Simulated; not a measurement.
# How long does CCSD(T) take for C5H8ClNO?

C5H8ClNO (SMILES CC=NC(O)=CCCl) has 16 atoms, and is taken here as neutral and with spin multiplicity 1. A run at the CCSD(T)/def2-SVP level (156 basis functions) finished in 2.1 min, on 2 threads of an Arm Neoverse V1.

Neighbour distances include: C–Cl 1.81 Å, C–O 1.35 Å, C–N 1.28 to 1.38 Å, C–C 1.35 to 1.49 Å. Single points, run with an electronic-structure code. Hardware for each run: 2 threads of an Arm Neoverse V1.

| Method | Basis | Energy (hartree) | Correlation energy (hartree) | Wall time | Notes |
| --- | --- | --- | --- | --- | --- |
| MP2 | def2-TZVPP (371 functions) | −784.36173 | −1.44478 | 30 s | 12 frozen orbitals |
| CCSD(T) | def2-SVP (156 functions) | −783.64966 | −1.26206 | 2.1 min | 12 frozen orbitals |

No ratio is drawn from the two times, since the runs differ in settings.

Another geometry was used too. Neighbour distances include: C–Cl 1.81 Å, C–O 1.36 Å, C–N 1.26 to 1.38 Å, C–C 1.34 to 1.48 Å. Single point, computed with an electronic-structure code. Settings: def2-SVP (156 functions); no search from other starts. r²SCAN-D4 took 4.5 s on 2 threads of an Arm Neoverse V1. Result: energy −784.89219 hartree, HOMO–LUMO gap 3.35 eV.

The CCSD(T)/def2-SVP run was launched with `dft run input.yaml --threads 2 --pin off --max-ram 5220MiB --events-out events.jsonl --progress --plain --runs-dir runs`.

Times are wall-clock times, each measured once on a host shared with other jobs, which makes it rough. The times of the program are those of a development build of December 2026. Unless noted, its times include a search for a lower state from other starts. Results belong to these settings; their convergence is not shown here.
